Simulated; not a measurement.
# C4H7BSeSi at 3 levels of theory: results, times and hardware

C4H7BSeSi (SMILES Bc1c[se]c([SiH3])c1) has 14 atoms, and is taken here as neutral and with spin multiplicity 1. A run at the CCSD(T)/def2-SVP level (155 basis functions) needed 1.9 min, on 2 threads of an Intel Xeon at 2.5 GHz (Skylake/Cascade Lake). Every run below took under five minutes.

Neighbour distances include: C–Se 1.84 to 1.89 Å, Si–C 1.87 Å, C–C 1.38 to 1.44 Å, B–C 1.53 Å. Single points, run with an electronic-structure code. Each run used 2 threads of an Intel Xeon at 2.5 GHz (Skylake/Cascade Lake).

| Method | Basis | Energy (hartree) | Correlation energy (hartree) | Wall time | Notes |
| --- | --- | --- | --- | --- | --- |
| MP2 | def2-TZVPP (343 functions) | −2870.18039 | −1.13350 | 48 s | 19 frozen orbitals |
| CCSD(T) | def2-SVP (155 functions) | −2869.48290 | −1.03338 | 1.9 min | 19 frozen orbitals |

No cost ratio is given, since the runs differ in settings.

Another geometry was used too. Neighbour distances include: C–Se 1.84 to 1.89 Å, Si–C 1.88 Å, C–C 1.36 to 1.43 Å, B–C 1.53 Å. Single point, run with an electronic-structure code. Settings: def2-SVP (155 functions); no search from other starts. r²SCAN-D4 took 7.2 s on 2 threads of an Intel Xeon at 2.5 GHz (Skylake/Cascade Lake). Result: energy −2871.83827 hartree, HOMO–LUMO gap 3.82 eV.

The CCSD(T)/def2-SVP run was launched with `dft run input.yaml --threads 2 --pin off --max-ram 5220MiB --events-out events.jsonl --progress --plain --runs-dir runs`.

Each time is the wall time of a single run on a shared host, where other jobs can slow it. The times of the program are those of a development build of December 2026. Unless noted, its times include a search for a lower state from other starts. The results hold for the settings shown, and need not be converged.
